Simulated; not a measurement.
# C6H5FO at 2 levels of theory: results, times and hardware

C6H5FO (SMILES C=Cc1ccc(F)o1) has 13 atoms, and is taken here as neutral and with spin multiplicity 3, which need not be its ground state. A run at the PBE0/def2-SVPD level (206 basis functions) finished in 36 s, on 2 threads of an Intel Xeon at 2.5 GHz (Skylake/Cascade Lake). Every run below took under a minute.

Neighbour distances: C–F 1.30 Å, C–O 1.33 to 1.37 Å, C–C 1.34 to 1.44 Å, C–H 1.09 Å. Single point, computed with an electronic-structure code. Settings: def2-SVPD (206 functions); unrestricted. PBE0 took 36 s on 2 threads of an Intel Xeon at 2.5 GHz (Skylake/Cascade Lake). Result: energy −405.83185 hartree.

Another geometry was used too. Neighbour distances: C–F 1.33 Å, C–O 1.33 to 1.36 Å, C–C 1.33 to 1.44 Å, C–H 1.07 to 1.08 Å. Single point, run with an electronic-structure code. Settings: def2-SVP (137 functions); unrestricted; no search from other starts. r²SCAN-D4 took 13 s on 2 threads of an Intel Xeon at 2.5 GHz (Skylake/Cascade Lake). Result: energy −406.04385 hartree.

The PBE0/def2-SVPD run was launched with `dft run input.yaml --threads 2 --pin off --max-ram 5220MiB --events-out events.jsonl --progress --plain --runs-dir runs`.

Times are wall-clock times, each measured once on a host shared with other jobs, which makes it rough. The program was a development build of December 2026, and later builds may differ in speed. Unless noted, its times include a search for a lower state from other starts. Results belong to these settings; their convergence is not shown here.
